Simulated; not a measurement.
# The cost of calculations on CH3LiSe

CH3LiSe has 6 atoms, and is taken here as neutral and with spin multiplicity 1. A run at the CCSD(T)/def2-TZVPP level (140 basis functions) took 19 s, on 2 threads of an Arm Neoverse V2.

Neighbour distances include: C–Se 2.02 Å, Li–Se 2.46 Å, Li–C 1.93 Å, Se–H 1.47 Å. Single points, computed with an electronic-structure code. Settings: def2-TZVPP (140 functions). Each one ran with 2 threads of an Arm Neoverse V2.

| Method | Energy (hartree) | Correlation energy (hartree) | HOMO–LUMO gap (eV) | Wall time | Notes |
| --- | --- | --- | --- | --- | --- |
| PBE-D4 | −2448.53869 | – | – | 1.4 s |  |
| r²SCAN-D4 | −2448.93504 | – | – | 3.0 s |  |
| B3LYP-D4 | −2449.03010 | – | – | 1.8 s |  |
| PBE0-D4 | −2448.62505 | – | 4.15 | 2.0 s |  |
| ωB97M-V | −2448.80648 | – | – | 7.0 s |  |
| CCSD(T) | −2447.43643 | −0.54342 | – | 19 s | 10 frozen orbitals |

With matching settings and hardware, r²SCAN-D4 took about 2.1 times as long as PBE-D4, ωB97M-V about 5.0 times and CCSD(T) about 14 times.

The CCSD(T) run was launched with `dft run in.yaml --threads 2 --pin off --events-out ev --progress --plain --max-ram 4352MiB`.

Each time is the wall time of a single run on a host shared with other jobs, which makes it rough. The program was a development build of December 2026, and later builds may differ in speed. Unless noted, its times include a search for a lower state from other starts. The results hold for the settings shown, and need not be converged.
